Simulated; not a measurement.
# Timings for CH5AlClIn: PBE0, CCSD(T) and more

CH5AlClIn has 9 atoms, and is taken here as neutral and with spin multiplicity 1. A run at the CCSD(T)/def2-SVP level (101 basis functions) finished in 7.8 s, on 2 threads of an Arm Neoverse V2. Every run below took under a minute.

Neighbour distances include: In–Cl 2.72 Å, In–Al 3.24 Å, Al–Cl 2.30 Å, Al–C 1.96 Å. Single points, computed with an electronic-structure code. Settings: core potential. Each one ran with 2 threads of an Arm Neoverse V2.

| Method | Basis | Energy (hartree) | Correlation energy (hartree) | HOMO–LUMO gap (eV) | Dipole (D) | Wall time | Notes |
| --- | --- | --- | --- | --- | --- | --- | --- |
| PBE0 | def2-TZVPD (227 functions) | −933.70004 | – | 5.23 | 3.71 | 11 s | also forces |
| MP2 | def2-TZVPP (235 functions) | −932.28744 | −0.73998 | – | – | 6.6 s | 15 frozen orbitals |
| CCSD(T) | def2-SVP (101 functions) | −931.75308 | −0.49426 | – | – | 7.8 s | 15 frozen orbitals |

No ratio to PBE0/def2-TZVPD is drawn for MP2/def2-TZVPP or CCSD(T)/def2-SVP, since the runs differ in settings.

The CCSD(T)/def2-SVP run was launched with `dft run input.yaml --threads 2 --pin off --max-ram 4350MiB --events-out events.jsonl --progress --plain --runs-dir runs`.

Times are wall-clock times, each measured once on a host shared with other jobs, which makes it rough. The program was a development build of December 2026, and later builds may differ in speed. Unless noted, its times include a search for a lower state from other starts. Results belong to these settings; their convergence is not shown here.
